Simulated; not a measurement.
The cost of calculations on CH2F4

CH2F4 (SMILES FC(F)(F)F.[H][H]) has 7 atoms, and is taken here as neutral and with spin multiplicity 1. A run at the CCSD(T)/def2-TZVPPD level (231 basis functions) needed 45 s, on 4 threads of an AMD EPYC 9R45 (Zen 5). Every run below took under a minute.

Neighbour distances: C–F 1.32 Å, H–H 0.75 Å. No bond of normal length joins H2 and CF4, which come within 3.22 Å. Single points, computed with an electronic-structure code. Hardware for each run: 4 threads of an AMD EPYC 9R45 (Zen 5).

Method     Basis                        Energy (hartree)  Correlation energy (hartree)  HOMO–LUMO gap (eV)  Wall time  Notes
BLYP-D4    def2-TZVPPD (231 functions)  −438.82742        –                             –                   0.70 s
PBE-D4     def2-TZVPPD (231 functions)  −438.44683        –                             –                   0.65 s
B97M-V     def2-TZVPPD (231 functions)  −438.72239        –                             –                   2.0 s
r²SCAN-D4  def2-TZVPPD (231 functions)  −438.68649        –                             –                   0.95 s
HF         STO-3G (27 functions)        −430.68547        –                             –                   0.05 s
B3LYP-D4   def2-TZVPPD (231 functions)  −438.87270        –                             –                   0.80 s
PBE0-D4    def2-TZVPPD (231 functions)  −438.44613        –                             12.52               0.80 s
ωB97M-V    def2-TZVPPD (231 functions)  −438.75702        –                             –                   1.9 s
B2PLYP     def2-TZVPPD (231 functions)  −438.62610        –                             –                   1.6 s      5 frozen orbitals
MP2        def2-QZVPPD (393 functions)  −438.27757        −1.28532                      –                   4.3 s      5 frozen orbitals
CCSD(T)    def2-TZVPPD (231 functions)  −438.20236        −1.22828                      –                   45 s       5 frozen orbitals

On like hardware and at like settings, ωB97M-V/def2-TZVPPD took about as long as B97M-V/def2-TZVPPD, B2PLYP/def2-TZVPPD about 0.82 times as long and CCSD(T)/def2-TZVPPD about 23 times as long. A ratio under one can come from fewer iterations or a quieter host. No ratio to B97M-V/def2-TZVPPD is drawn for B3LYP-D4/def2-TZVPPD, PBE0-D4/def2-TZVPPD or MP2/def2-QZVPPD, because of different settings or a very short run.

The CCSD(T)/def2-TZVPPD run was launched with:
    dft run in.yaml --threads 4 --pin off --events-out ev --progress --plain --max-ram 9574MiB

Each time is the wall time of a single run on a host shared with other jobs, which makes it rough. The program was a development build of December 2026, and later builds may differ in speed. Unless noted, its times include a search for a lower state from other starts. The results hold for the settings shown, and need not be converged.
